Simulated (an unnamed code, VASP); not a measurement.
Timings for MoTe2: PBE, HSE06 and more

The system is a sheet of composition MoTe2. A run at the HSE06+SOC level (3 atoms, 9×9×1 k mesh) needed 16 min in the unnamed code, on 8 threads of an Intel Xeon 6975P-C (Granite Rapids).

Cell: 3 atoms, edges of 3.518, 3.518 and 18.000 Å, angles of 90°, 90° and 120°. Single points with analysis of states, run with the unnamed code.

Method      Basis                           k mesh   Gap (eV)  Wall time  Hardware                                         Notes
PBEsol      PAW, 420 eV                     12×12×1  1.13      5.8 s      4 threads, Intel Xeon Platinum 8375C (Ice Lake)  no spin polarisation
r²SCAN+SOC  fully relativistic PAW, 500 eV  12×12×1  1.08      82 s       4 threads, AMD EPYC 7R43 (Zen 3)                 noncollinear spin
HSE06+SOC   fully relativistic PAW, 420 eV  9×9×1    1.34      16 min     8 threads, Intel Xeon 6975P-C (Granite Rapids)   noncollinear spin

No ratio to PBEsol is drawn for r²SCAN+SOC or HSE06+SOC, since the runs differ in hardware and settings.

Another structure of this composition: 3 atoms, edges of 3.520, 3.520 and 31.040 Å, angles of 90°, 90° and 120°. Single points with forces and stress, computed with VASP 6.6.1. Settings: no spin polarisation.

Method  Basis                    k mesh   Gap (eV)  Largest force (eV/Å)  Notes
PBE     PAW (Mo_sv, Te), 400 eV  12×12×1  1.15      0.152
r²SCAN  PAW (Mo_sv, Te), 440 eV  12×12×1  1.23      0.070
HSE06   PAW (Mo_sv, Te), 400 eV  6×6×1    1.58      0.410                 also fields on a grid

Another structure of this composition, at the start: 3 atoms, edges of 3.520, 3.520 and 17.620 Å, angles of 90°, 90° and 120°. Relaxations of the atoms and part of the cell, run with the unnamed code. Further output: fields on a grid. Settings: a 12×12×1 k mesh; no spin polarisation. Hardware for each run: 4 threads of an AMD EPYC 7R43 (Zen 3).

Method  Basis                         Gap (eV)  Wall time
PBEsol  PAW (an earlier set), 420 eV  1.20      30 s
r²SCAN  PAW (an earlier set), 500 eV  1.12      66 s

No cost ratio is given, since the runs differ in settings.

The HSE06+SOC run was launched with:
    dft run input.yaml --threads 8 --pin off --max-ram 20480MiB --backend cpu --events-out ev --progress --plain --runs-dir out

Each time is the wall time of a single run on a shared host, where other jobs can slow it. The unnamed code was a development build of December 2026, and later builds may differ in speed. With spin, its times can include a search for a lower state. Gaps are read on the k mesh, which can miss the band edges. The results hold for the settings shown, and need not be converged.
